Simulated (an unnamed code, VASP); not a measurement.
# HfRu: results and run times by method

The system is a crystal of composition HfRu. A run at the HSE06 level (2 atoms, 6×6×6 k mesh) finished in 45 s in the unnamed code, on 2 threads of an Arm Neoverse V1.

Cell: 2 atoms, space group Pm-3m, edges of 3.247 Å, angles of 90°, 17.11 Å³ per atom. Single points with forces and stress, computed with the unnamed code. Settings: no spin polarisation. Hardware for each run: 2 threads of an Arm Neoverse V1.
- PBE (plane waves to 420 eV with PAW; 10×10×10 mesh): 1.8 s; no gap, pressure 0.0 GPa
- r²SCAN (plane waves to 500 eV with PAW; 10×10×10 mesh; also populations and fields on a grid): 7.0 s; no gap, pressure −3.5 GPa
- HSE06 (plane waves to 420 eV with PAW; 6×6×6 mesh; also populations and fields on a grid): 45 s; no gap, pressure −2.3 GPa

No ratio to PBE is drawn for r²SCAN or HSE06, since the runs differ in settings.

Starting cell: 2 atoms, space group Pm-3m, edges of 3.233 Å, angles of 90°, 16.90 Å³ per atom. Relaxations of cell and atoms, run with VASP 6.6.1. Settings: a 14×14×14 k mesh; no spin polarisation.
- LDA (plane waves to 500 eV with PAW (Hf_pv, Ru_pv)): relaxed volume 16.09 Å³/atom, no gap
- r²SCAN (plane waves to 600 eV with PAW (Hf_pv, Ru_pv)): relaxed volume 16.78 Å³/atom, no gap

The HSE06 run was launched with `dft run input.yaml --threads 2 --pin off --max-ram 2662MiB --backend cpu --events-out ev --progress --plain --runs-dir out`.

Each time is the wall time of a single run on a shared host, where other jobs can slow it. The unnamed code was a development build of December 2026, and later builds may differ in speed. The results hold for the settings shown, and need not be converged.
